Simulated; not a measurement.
# How long does CCSD(T) take for Hg2TeF2?

Hg2TeF2 has 5 atoms, and is taken here as neutral and with spin multiplicity 1. A run at the CCSD(T)/def2-SVP level (118 basis functions) took 71 s, on 4 threads of an Arm Neoverse N1, building on an earlier run. Every run below took under five minutes.

Neighbour distances: Hg–Te 2.61 Å, Hg–F 1.96 Å. Single points, run with an electronic-structure code. Settings: no search from other starts; core potential; started from an earlier run. Each run used 4 threads of an Arm Neoverse N1.

| Method | Basis | Energy (hartree) | Correlation energy (hartree) | HOMO–LUMO gap (eV) | Dipole (D) | Wall time | Notes |
| --- | --- | --- | --- | --- | --- | --- | --- |
| BLYP-D4 | def2-TZVP (198 functions) | −774.76866 | – | 2.86 | – | 4.2 s |  |
| PBE-D4 | def2-TZVP (198 functions) | −774.74860 | – | 2.96 | – | 3.9 s |  |
| r²SCAN-D4 | def2-TZVP (198 functions) | −775.02132 | – | 3.37 | 3.84 | 9.0 s | also forces |
| HSE06-D4 | def2-TZVP (198 functions) | −774.66477 | – | 4.06 | – | 6.0 s |  |
| PBE0-D4 | def2-TZVP (198 functions) | −774.67534 | – | 4.81 | – | 6.0 s |  |
| ωB97M-V | def2-TZVP (198 functions) | −774.61198 | – | 8.64 | – | 19 s |  |
| PBE-QIDH | def2-TZVP (198 functions) | −774.11118 | – | – | – | 11 s | 6 frozen orbitals |
| MP2 | def2-TZVP (198 functions) | −772.93385 | −1.85925 | – | – | 6.0 s | 6 frozen orbitals |
| RPA@PBE | def2-TZVP (198 functions) | −773.42863 | −2.45504 | – | – | 12 s | 6 frozen orbitals |
| CCSD(T) | def2-SVP (118 functions) | −771.99120 | −1.21100 | – | – | 71 s | 6 frozen orbitals |

No ratio to PBE-D4/def2-TZVP is drawn for the higher levels, because of different settings or a start from an earlier run.

The CCSD(T)/def2-SVP run was launched with `dft run in.yaml --threads 4 --pin off --events-out ev --progress --plain --max-ram 3916MiB`.

Each time is the wall time of a single run on a host shared with other jobs, which makes it rough. The times of the program are those of a development build of December 2026. The results hold for the settings shown, and need not be converged.
